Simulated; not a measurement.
CH6ClO2ScSi at 8 levels of theory: results, times and hardware

CH6ClO2ScSi has 12 atoms, and is taken here with a charge of +1 and with spin multiplicity 2. A run at the CCSD(T)/def2-TZVPP level (325 basis functions) took 74 s, on one NVIDIA H100 GPU and 2 threads of an AMD EPYC 7R13 (Zen 3). Every run below took under five minutes.

Neighbour distances include: Sc–Cl 2.32 Å, Sc–Si 3.51 Å, Sc–O 1.84 to 1.88 Å, Si–O 1.63 Å. Single points, computed with an electronic-structure code. Settings: unrestricted. Each one ran with one NVIDIA H100 GPU and 2 threads of an AMD EPYC 7R13 (Zen 3).

Method     Basis                       Energy (hartree)  Correlation energy (hartree)  Wall time  Notes
PBE-D4     def2-TZVPP (325 functions)  −1701.80646       –                             15 s
r²SCAN-D4  def2-TZVPP (325 functions)  −1702.38647       –                             19 s
B3LYP-D4   def2-TZVPP (325 functions)  −1702.63439       –                             19 s
PBE0-D4    def2-TZVPP (325 functions)  −1701.88215       –                             17 s
ωB97M-V    def2-TZVPP (325 functions)  −1702.37024       –                             18 s
B2PLYP     def2-TZVPP (325 functions)  −1701.99752       –                             29 s       18 frozen orbitals
MP2        def2-QZVPP (584 functions)  −1700.67598       −1.30924                      33 s       18 frozen orbitals
CCSD(T)    def2-TZVPP (325 functions)  −1700.63908       −1.31795                      74 s       18 frozen orbitals

No ratio to PBE-D4/def2-TZVPP is drawn for the higher levels, because of different settings or searches for a lower state. A busy host probably lengthened several of these runs.

The CCSD(T)/def2-TZVPP run was launched with:
    dft run in.yaml --threads 2 --pin off --events-out ev --progress --plain --max-ram 32768MiB --backend cuda --devices 0, --max-vram 18GiB

Times are wall-clock times, each measured once on a host shared with other jobs, which makes it rough. Other jobs may have used the GPU too. The times of the program are those of a development build of December 2026. Unless noted, its times include a search for a lower state from other starts. Results belong to these settings; their convergence is not shown here.
